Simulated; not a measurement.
# AlPH3O at 4 levels of theory: results, times and hardware

AlPH3O (SMILES [OH][Al][PH2]) has 6 atoms, and is taken here as neutral and with spin multiplicity 2. A run at the CCSD(T)/def2-SVP level (65 basis functions) needed 4.2 s, on 1 thread of an Arm Neoverse V2.

Neighbour distances: Al–P 2.37 Å, Al–O 1.72 Å, P–H 1.43 Å, O–H 0.96 Å. Single points, run with an electronic-structure code. Settings: unrestricted. Each run used 1 thread of an Arm Neoverse V2.

| Method | Basis | Energy (hartree) | Correlation energy (hartree) | Dipole (D) | Wall time | Notes |
| --- | --- | --- | --- | --- | --- | --- |
| PBE0 | def2-TZVPD (153 functions) | −660.56570 | – | 1.75 | 8.7 s | also forces |
| MP2 | def2-TZVPP (157 functions) | −659.81470 | −0.45682 | – | 4.5 s | 11 frozen orbitals |
| CCSD(T) | def2-SVP (65 functions) | −659.45036 | −0.39777 | – | 4.2 s | 11 frozen orbitals |

No ratio to PBE0/def2-TZVPD is drawn for MP2/def2-TZVPP or CCSD(T)/def2-SVP, since the runs differ in settings.

Another geometry was used too. Neighbour distances: Al–P 2.42 Å, Al–O 1.65 Å, P–H 1.40 Å, O–H 0.95 Å. Single point, computed with an electronic-structure code. Settings: def2-SVP (65 functions); unrestricted; no search from other starts. r²SCAN-D4 took 2.8 s on 1 thread of an Arm Neoverse V2. Result: energy −660.49276 hartree.

The CCSD(T)/def2-SVP run was launched with `dft run input.yaml --threads 1 --pin off --max-ram 2610MiB --events-out events.jsonl --progress --plain --runs-dir runs`.

Each time is the wall time of a single run on a host shared with other jobs, which makes it rough. The times of the program are those of a development build of December 2026. Unless noted, its times include a search for a lower state from other starts. The results hold for the settings shown, and need not be converged.
